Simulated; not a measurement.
# How long does r²SCAN take for C2LiOS?

C2LiOS has 5 atoms, and is taken here with a charge of +1 and with spin multiplicity 1. A run at the r²SCAN-D4/def2-SVP level (69 basis functions) finished in 1.9 s, on 1 thread of an Arm Neoverse V1. Every run below took under ten seconds.

Neighbour distances: C–S 1.71 to 1.75 Å, C–O 1.21 Å, C–C 1.40 Å, Li–O 1.71 Å. Single points, run with an electronic-structure code. Each one ran with 1 thread of an Arm Neoverse V1.
- r²SCAN-D4 (def2-SVP, 69 functions; no search from other starts): 1.9 s; energy −556.46885 hartree
- HF (STO-3G, 29 functions): 0.18 s; energy −548.88980 hartree

No ratio is drawn from the two times, since the runs differ in settings.

The r²SCAN-D4/def2-SVP run was launched with `dft run input.yaml --threads 1 --pin off --max-ram 2610MiB --events-out events.jsonl --progress --plain --runs-dir runs`.

Times are wall-clock times, each measured once on a host shared with other jobs, which makes it rough. The program was a development build of December 2026, and later builds may differ in speed. Unless noted, its times include a search for a lower state from other starts. The results hold for the settings shown, and need not be converged.
